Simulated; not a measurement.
# Timings for Ga4As4H14: PBE, RPA@PBE and more

Ga4As4H14 has 22 atoms, and is taken here as neutral and with spin multiplicity 1. A run at the RPA@PBE/def2-TZVP level (468 basis functions) finished in 10 s, on one NVIDIA H100 GPU and 2 threads of an AMD EPYC 7R13 (Zen 3), building on an earlier run. Every run below took under a minute.

Neighbour distances: Ga–As 2.49 to 2.58 Å, As–H 1.53 Å, Ga–H 1.57 to 1.58 Å. Single points, run with an electronic-structure code. Settings: no search from other starts. Each run used one NVIDIA H100 GPU and 2 threads of an AMD EPYC 7R13 (Zen 3).

| Method | Basis | Energy (hartree) | Correlation energy (hartree) | HOMO–LUMO gap (eV) | Dipole (D) | Wall time | Notes |
| --- | --- | --- | --- | --- | --- | --- | --- |
| PBE-D4 | def2-TZVP (468 functions) | −16648.95103 | – | 4.34 | – | 11 s | density fitting; started from an earlier run |
| B97M-V | def2-TZVP (468 functions) | −16648.34192 | – | 4.72 | – | 9.5 s | density fitting; started from an earlier run |
| r²SCAN-D4 | def2-TZVP (468 functions) | −16651.39452 | – | 4.76 | 4.07 | 12 s | density fitting; started from an earlier run; also forces |
| HF | 6-31G (244 functions) | −16635.26047 | – | 11.34 | – | 7.5 s |  |
| PBE0-D4 | def2-TZVP (468 functions) | −16649.38828 | – | 6.10 | 4.04 | 11 s | density fitting; started from an earlier run; also forces |
| r²SCAN0-D4 | def2-TZVP (468 functions) | −16651.24226 | – | 6.35 | – | 11 s | density fitting; started from an earlier run |
| r²SCANh-D4 | def2-TZVP (468 functions) | −16651.33157 | – | 5.39 | – | 11 s | density fitting; started from an earlier run |
| MP2 | def2-TZVP (468 functions) | −16640.08225 | −2.03595 | – | – | 7.0 s | 72 frozen orbitals; started from an earlier run |
| RPA@PBE | def2-TZVP (468 functions) | −16641.02471 | −3.19872 | – | – | 10 s | 72 frozen orbitals; started from an earlier run |

No ratio to PBE-D4/def2-TZVP is drawn for the higher levels, because of different settings or a start from an earlier run.

The RPA@PBE/def2-TZVP run was launched with `dft run in.yaml --threads 2 --pin off --events-out ev --progress --plain --max-ram 32768MiB --backend cuda --devices 0, --max-vram 18GiB`.

Each time is the wall time of a single run on a host shared with other jobs, which makes it rough. Other jobs may have used the GPU too. The program was a development build of December 2026, and later builds may differ in speed. The results hold for the settings shown, and need not be converged.
